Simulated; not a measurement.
# C15H18Cl3CrO6 at 3 levels of theory: results, times and hardware

C15H18Cl3CrO6 has 43 atoms, and is taken here with a charge of +1 and with spin multiplicity 5, which need not be its ground state. A run at the PBE0-D4/def2-TZVP level (915 basis functions) finished in 16 s, on one NVIDIA H100 GPU and 2 threads of an AMD EPYC 7R13 (Zen 3). Every run below took under a minute.

Neighbour distances include: Cr–O 1.95 Å, C–Cl 1.76 Å, C–O 1.28 Å, C–C 1.42 to 1.51 Å. Single points, run with an electronic-structure code. Settings: def2-TZVP (915 functions); unrestricted; no search from other starts; density fitting. Each run used one NVIDIA H100 GPU and 2 threads of an AMD EPYC 7R13 (Zen 3).

| Method | Energy (hartree) | Wall time | Notes |
| --- | --- | --- | --- |
| PBE-D4 | −3457.31981 | 20 s | started from an earlier run |
| r²SCAN-D4 | −3458.63284 | 17 s | started from an earlier run |
| PBE0-D4 | −3457.43938 | 16 s |  |

No ratio to PBE-D4 is drawn for r²SCAN-D4 or PBE0-D4, because of different settings or a start from an earlier run.

The PBE0-D4 run was launched with `dft run in.yaml --threads 2 --pin off --events-out ev --progress --plain --max-ram 32768MiB --backend cuda --devices 0, --max-vram 18GiB`.

Times are wall-clock times, each measured once on a host shared with other jobs, which makes it rough. Other jobs may have used the GPU too. The times of the program are those of a development build of December 2026. The results hold for the settings shown, and need not be converged.
